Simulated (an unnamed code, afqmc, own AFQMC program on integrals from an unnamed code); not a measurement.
# Timings for CH5MoNO: PBE, CCSD(T) and more

CH5MoNO has 9 atoms, and is taken here as neutral and with spin multiplicity 3, which need not be its ground state. A run at the CCSD(T)/def2-QZVPP level (402 basis functions) needed 2.6 min in the unnamed code, on one NVIDIA H100 GPU and 1 thread of an AMD EPYC 7R13 (Zen 3).

Neighbour distances include: Mo–O 1.89 Å, Mo–N 1.72 Å, Mo–C 2.12 Å, O–H 0.96 Å. Single points, run with the unnamed code. Settings: unrestricted; core potential. Each run used one NVIDIA H100 GPU and 1 thread of an AMD EPYC 7R13 (Zen 3).

| Method | Basis | Energy (hartree) | Correlation energy (hartree) | Wall time | Notes |
| --- | --- | --- | --- | --- | --- |
| PBE | def2-TZVP (163 functions) | −239.22380 | – | 3.7 s |  |
| r²SCAN | def2-TZVP (163 functions) | −239.33944 | – | 4.6 s |  |
| B3LYP | def2-TZVP (163 functions) | −239.41707 | – | 4.7 s |  |
| PBE0 | def2-TZVP (163 functions) | −239.17850 | – | 6.0 s |  |
| ωB97M-V | def2-TZVP (163 functions) | −239.21487 | – | 11 s |  |
| B2PLYP | def2-TZVP (163 functions) | −239.07224 | – | 5.5 s | 7 frozen orbitals |
| CCSD(T) | def2-TZVPP (219 functions) | −238.60688 | −0.89298 | 14 s | 7 frozen orbitals |
| CCSD(T) | def2-QZVPP (402 functions) | −238.66986 | −0.94418 | 2.6 min | 7 frozen orbitals |

No ratio to PBE/def2-TZVP is drawn for the higher levels, because of different settings or searches for a lower state. ⟨S²⟩ of the unrestricted determinant reaches 2.36, against 2.00 for a pure spin state.

The geometry is the same as above. Single point, run with afqmc (an in-house AFQMC program). Settings: def2-SVP (98 functions); unrestricted; 26 correlated electrons; integrals made beforehand. AFQMC/CISD (phaseless, with the CISD trial state; statistical error 0.62 millihartree) result: energy −238.20990 hartree.

The CCSD(T)/def2-QZVPP run was launched with `dft run in.yaml --threads 1 --pin off --events-out ev --progress --plain --max-ram 16896MiB --backend cuda --devices 0, --max-vram 18GiB`.

Each time is the wall time of a single run on a host shared with other jobs, which makes it rough. Other jobs may have used the GPU too. The times of the unnamed code are those of a development build of December 2026. Unless noted, its times include a search for a lower state from other starts. The results hold for the settings shown, and need not be converged.
